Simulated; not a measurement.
# The cost of calculations on Si2NH3

Si2NH3 (SMILES N1[SiH]=[SiH]1) has 6 atoms, and is taken here as neutral and with spin multiplicity 1. A run at the r²SCAN-D4/def2-SVP level (65 basis functions) took 4.8 s, on 1 thread of an AMD EPYC (Zen 3). Every run below took under ten seconds.

Neighbour distances: Si–Si 2.38 Å, Si–N 1.73 Å, Si–H 1.52 Å, N–H 1.01 Å. Single points, run with an electronic-structure code. Each one ran with 1 thread of an AMD EPYC (Zen 3).

| Method | Basis | Energy (hartree) | Wall time | Notes |
| --- | --- | --- | --- | --- |
| r²SCAN-D4 | def2-SVP (65 functions) | −635.13370 | 4.8 s | no search from other starts |
| HF | STO-3G (26 functions) | −626.56433 | 0.85 s |  |

No cost ratio is given, since the runs differ in settings. A busy host probably lengthened the run of r²SCAN-D4/def2-SVP.

The r²SCAN-D4/def2-SVP run was launched with `dft run input.yaml --threads 1 --pin off --max-ram 2610MiB --events-out events.jsonl --progress --plain --runs-dir runs`.

Times are wall-clock times, each measured once on a shared host, where other jobs can slow it. The times of the program are those of a development build of December 2026. Unless noted, its times include a search for a lower state from other starts. Results belong to these settings; their convergence is not shown here.
